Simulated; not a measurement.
# What B2GP-PLYP and RPA@PBE cost for CH7FSSi2

CH7FSSi2 (SMILES F[SiH]([SiH3])CS) has 12 atoms, and is taken here as neutral and with spin multiplicity 3, which need not be its ground state. A run at the RPA@PBE/cc-pVDZ level (117 basis functions) finished in 2.7 s, on 4 threads of an Arm Neoverse V1. Every run below took under a minute.

Neighbour distances include: Si–Si 2.35 Å, Si–F 1.61 Å, C–S 1.82 Å, Si–C 1.87 Å. Single points, run with an electronic-structure code. Settings: unrestricted. Each run used 4 threads of an Arm Neoverse V1.
- B2GP-PLYP (x2c-TZVPPall, 286 functions; 17 frozen orbitals; also forces): 58 s; energy −1121.08378 hartree
- RPA@PBE (cc-pVDZ, 117 functions; 17 frozen orbitals; no search from other starts): 2.7 s; energy −1117.70640 hartree, correlation energy −1.15172 hartree

No ratio is drawn from the two times, since the runs differ in settings.

The RPA@PBE/cc-pVDZ run was launched with `dft run in.yaml --threads 4 --pin off --events-out ev --progress --plain --max-ram 10444MiB`.

Each time is the wall time of a single run on a host shared with other jobs, which makes it rough. The program was a development build of December 2026, and later builds may differ in speed. Unless noted, its times include a search for a lower state from other starts. Results belong to these settings; their convergence is not shown here.
